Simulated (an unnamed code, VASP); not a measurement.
# How long does HSE06 take for Po?

The system is a crystal of composition Po. A run at the HSE06+SOC level (1 atom, 5×5×5 k mesh) took 2.1 min in the unnamed code, on 2 threads of an Arm Neoverse V1.

Cell: 1 atom, space group R-3m, edges of 3.359 Å, angles of 98.2°, 36.61 Å³ per atom. Single points with forces and stress, run with the unnamed code.

| Method | Basis | k mesh | Gap (eV) | Pressure (GPa) | Wall time | Hardware | Notes |
| --- | --- | --- | --- | --- | --- | --- | --- |
| PBE | all-electron LAPW | 8×8×8 | none | −0.2 | 4.3 s | 1 thread, Intel Xeon 6975P-C (Granite Rapids) | no spin polarisation; also bands on a path |
| RPBE | all-electron LAPW | 8×8×8 | none | 1.1 | 4.3 s | 1 thread, Intel Xeon 6975P-C (Granite Rapids) | no spin polarisation; also bands on a path |
| r²SCAN+rVV10 | PAW (JTH), 270 eV | 8×8×8 | none | −1.8 | 1.1 s | 2 threads, Arm Neoverse V2 | no spin polarisation |
| HSE06+SOC | fully relativistic norm-conserving potentials, 871 eV | 5×5×5 | none | 0.7 | 2.1 min | 2 threads, Arm Neoverse V1 | noncollinear spin; also DOS |
| PBE0 | PAW (another set), 600 eV | 6×6×6 | none | −2.3 | 31 s | 2 threads, Arm Neoverse V2 | no spin polarisation; also DOS |

No ratio to PBE is drawn for r²SCAN+rVV10, HSE06+SOC or PBE0, since the runs differ in hardware and settings.

The cell is the same as above. Single points, computed with VASP 6.6.1. Settings: no spin polarisation.

| Method | Basis | k mesh | Gap (eV) | Pressure (GPa) | Notes |
| --- | --- | --- | --- | --- | --- |
| PBE | PAW (Po_d), 500 eV | 8×8×8 | none | −0.2 |  |
| r²SCAN | PAW (Po_d), 550 eV | 8×8×8 | none | −0.8 |  |
| B3LYP | PAW (Po_d), 400 eV | 6×6×6 | none | 0.8 | also fields on a grid |

The HSE06+SOC run was launched with `dft run input.yaml --threads 2 --pin off --max-ram 5120MiB --backend cpu --events-out ev --progress --plain --runs-dir out`.

Each time is the wall time of a single run on a shared host, where other jobs can slow it. The unnamed code was a development build of December 2026, and later builds may differ in speed. With spin, its times can include a search for a lower state. The results hold for the settings shown, and need not be converged.
